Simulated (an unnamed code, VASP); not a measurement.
# Timings for NaTaGeO5: r²SCAN, HSE06 and more

The system is a crystal of composition NaTaGeO5. A run at the HSE06 level (16 atoms, 2×2×2 k mesh) finished in 14 min in VASP, on one NVIDIA H100 GPU and 4 MPI ranks on an AMD EPYC 7R13 (Zen 3).

Cell: 16 atoms, space group C2/c, edges of 5.624, 5.624 and 7.411 Å, angles of 104.9°, 12.84 Å³ per atom. Single points with forces and stress, run with VASP 6.6.1. Settings: a 2×2×2 k mesh; no spin polarisation.

| Method | Basis | Gap (eV) | Pressure (GPa) | Largest force (eV/Å) | Wall time | Hardware | Notes |
| --- | --- | --- | --- | --- | --- | --- | --- |
| r²SCAN | PAW (Ge_d, Na_pv, O, Ta_pv), 660 eV | 4.03 | 0.7 | 0.099 | 7.5 min | 1 MPI rank, AMD EPYC 7R13 (Zen 3) |  |
| HSE06 | PAW (Ge_d, Na_pv, O, Ta_pv), 520 eV | 5.10 | −0.3 | 0.167 | 14 min | 1 × NVIDIA H100 + 4 MPI ranks, AMD EPYC 7R13 (Zen 3) | PRECFOCK = Fast |
| PBE0 | PAW (Ge_d, Na_pv, O, Ta_pv), 520 eV | 5.90 | −0.5 | 0.158 | 16 min | 1 × NVIDIA H100 + 4 MPI ranks, AMD EPYC 7R13 (Zen 3) | PRECFOCK = Fast; also fields on a grid |

No ratio to r²SCAN is drawn for HSE06 or PBE0, since the runs differ in hardware and settings. The times of r²SCAN, HSE06 and PBE0 include a first step with PBE, which took 1.8 min, 2.3 min and 2.4 min. A busy host probably lengthened the run of PBE0.

Starting cell: 16 atoms, space group C2/c, edges of 5.630, 5.630 and 7.418 Å, angles of 104.8°, 104.8° and 105°, 12.88 Å³ per atom. Relaxation of cell and atoms, computed with the unnamed code. Settings: plane waves to 500 eV with PAW (an earlier set); a 2×2×2 k mesh; no spin polarisation; r²SCAN. Result: relaxed volume 12.84 Å³/atom, gap 4.07 eV.

Each step of the HSE06 run was launched with `mpirun -np 4 vasp_std > vasp.out`.

Times are wall-clock times, each measured once on a host shared with other jobs, which makes it rough. Other jobs may have used the GPU too. The unnamed code was a development build of December 2026. Gaps are read on the k mesh, which can miss the band edges. Results belong to these settings; their convergence is not shown here.
